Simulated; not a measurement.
What PBE and RPA@PBE cost for BGe8PH16

BGe8PH16 has 26 atoms, and is taken here as neutral and with spin multiplicity 1. A run at the RPA@PBE/def2-TZVP level (548 basis functions) took 22 s, on one NVIDIA H100 GPU and 2 threads of an AMD EPYC 7R13 (Zen 3), building on an earlier run. Every run below took under a minute.

Neighbour distances include: Ge–Ge 2.45 to 2.47 Å, Ge–P 2.36 to 2.40 Å, B–Ge 2.05 to 2.07 Å, Ge–H 1.55 to 1.56 Å. Single points, computed with an electronic-structure code. Settings: no search from other starts; started from an earlier run. Each run used one NVIDIA H100 GPU and 2 threads of an AMD EPYC 7R13 (Zen 3).

Method     Basis                      Energy (hartree)  Correlation energy (hartree)  HOMO–LUMO gap (eV)  Dipole (D)  Wall time  Notes
PBE-D4     def2-TZVP (548 functions)  −16989.30981      –                             4.18                3.85        10 s       density fitting; also forces
r²SCAN-D4  def2-TZVP (548 functions)  −16991.91356      –                             4.60                4.05        12 s       density fitting; also forces
PBE0-D4    def2-SVP (368 functions)   −16987.56246      –                             5.93                –           12 s
B2PLYP     def2-TZVP (548 functions)  −16988.86377      –                             –                   –           16 s       78 frozen orbitals; density fitting
MP2        def2-TZVP (548 functions)  −16980.08487      −2.30219                      –                   –           16 s       78 frozen orbitals
RPA@PBE    def2-TZVP (548 functions)  −16981.19070      −3.65402                      –                   –           22 s       78 frozen orbitals

No ratio to PBE-D4/def2-TZVP is drawn for the higher levels, because of different settings or a start from an earlier run. A busy host probably lengthened the run of MP2/def2-TZVP.

The RPA@PBE/def2-TZVP run was launched with:
    dft run in.yaml --threads 2 --pin off --events-out ev --progress --plain --max-ram 32768MiB --backend cuda --devices 0, --max-vram 18GiB

Times are wall-clock times, each measured once on a shared host, where other jobs can slow it. Other jobs may have used the GPU too. The times of the program are those of a development build of December 2026. Results belong to these settings; their convergence is not shown here.
